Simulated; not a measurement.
# How long does CCSD(T) take for Hf2S3?

Hf2S3 has 5 atoms, and is taken here as neutral and with spin multiplicity 1. A run at the CCSD(T)/def2-TZVP level (191 basis functions) needed 1.8 min, on 4 threads of an Intel Xeon Platinum 8259CL (Cascade Lake), building on an earlier run. Every run below took under five minutes.

Neighbour distances: Hf–Hf 2.52 Å, Hf–S 2.44 to 2.61 Å, S–S 2.13 Å. Single points, run with an electronic-structure code. Settings: def2-TZVP (191 functions); no search from other starts; core potential; started from an earlier run. Hardware for each run: 4 threads of an Intel Xeon Platinum 8259CL (Cascade Lake).

| Method | Energy (hartree) | Correlation energy (hartree) | HOMO–LUMO gap (eV) | Dipole (D) | Wall time | Notes |
| --- | --- | --- | --- | --- | --- | --- |
| PBE-D4 | −1290.30141 | – | 0.85 | 2.51 | 4.6 s | also forces |
| B97M-V | −1290.44708 | – | 0.88 | – | 11 s |  |
| r²SCAN-D4 | −1290.70855 | – | 1.11 | – | 7.5 s |  |
| BHLYP-D4 | −1290.50841 | – | 3.23 | – | 6.5 s |  |
| PBE0-D4 | −1290.30823 | – | 2.17 | – | 5.5 s |  |
| ωB97X-V | −1290.46451 | – | 5.32 | – | 15 s |  |
| RPA@PBE | −1289.20181 | −1.67773 | – | – | 6.5 s | 15 frozen orbitals |
| CCSD(T) | −1288.80179 | −1.19428 | – | – | 1.8 min | 15 frozen orbitals |

No ratio to PBE-D4 is drawn for the higher levels, since the runs differ in settings.

The CCSD(T) run was launched with `dft run in.yaml --threads 4 --pin off --events-out ev --progress --plain --max-ram 4787MiB`.

Times are wall-clock times, each measured once on a host shared with other jobs, which makes it rough. The times of the program are those of a development build of December 2026. Results belong to these settings; their convergence is not shown here.
